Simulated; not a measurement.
# The cost of calculations on C2H4FNaSi

C2H4FNaSi has 9 atoms, and is taken here as neutral and with spin multiplicity 1. A run at the CCSD(T)/def2-SVP level (95 basis functions) needed 7.5 s, on 2 threads of an Intel Xeon at 2.7 GHz.

Neighbour distances include: Na–Si 2.97 Å, Si–F 1.71 Å, Si–C 1.81 Å, Na–F 2.21 Å. Single points, run with an electronic-structure code. Each run used 2 threads of an Intel Xeon at 2.7 GHz.
- PBE0 (def2-TZVPD, 228 functions; also forces): 11 s; energy −629.93227 hartree, HOMO–LUMO gap 3.73 eV, dipole 5.43 D
- MP2 (def2-TZVPP, 223 functions; 9 frozen orbitals): 6.0 s; energy −629.26646 hartree, correlation energy −0.87465 hartree
- CCSD(T) (def2-SVP, 95 functions; 9 frozen orbitals): 7.5 s; energy −628.63092 hartree, correlation energy −0.61445 hartree

No ratio to PBE0/def2-TZVPD is drawn for MP2/def2-TZVPP or CCSD(T)/def2-SVP, since the runs differ in settings.

The CCSD(T)/def2-SVP run was launched with `dft run input.yaml --threads 2 --pin off --max-ram 4350MiB --events-out events.jsonl --progress --plain --runs-dir runs`.

Each time is the wall time of a single run on a shared host, where other jobs can slow it. The program was a development build of December 2026, and later builds may differ in speed. Unless noted, its times include a search for a lower state from other starts. Results belong to these settings; their convergence is not shown here.
